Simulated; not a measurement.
# Timings for Na3Cl3: r²SCAN and PBE0

Na3Cl3 has 6 atoms, and is taken here as neutral and with spin multiplicity 1. A geometry optimisation at the PBE0-D4/def2-SVP level (99 basis functions) finished in 24 s, on 1 thread of an Arm Neoverse V2.

Neighbour distances at the start: Na–Cl 2.50 Å, Na–Na 3.96 Å. Geometry optimisations, run with an electronic-structure code. Settings: def2-SVP (99 functions).

| Method | Energy (hartree) | Wall time | Hardware |
| --- | --- | --- | --- |
| r²SCAN-D4 | −1867.05780 | 23 s | 1 thread, Intel Xeon 6975P-C (Granite Rapids) |
| PBE0-D4 | −1866.46860 | 24 s | 1 thread, Arm Neoverse V2 |

No ratio is drawn from the two times, since the runs differ in hardware.

The PBE0-D4 run was launched with `dft run input.yaml --threads 1 --pin off --max-ram 2560MiB --backend cpu --events-out ev --progress --plain --runs-dir out`.

Each time is the wall time of a single run on a host shared with other jobs, which makes it rough. The program was a development build of December 2026, and later builds may differ in speed. Unless noted, its times include a search for a lower state from other starts. Results belong to these settings; their convergence is not shown here.
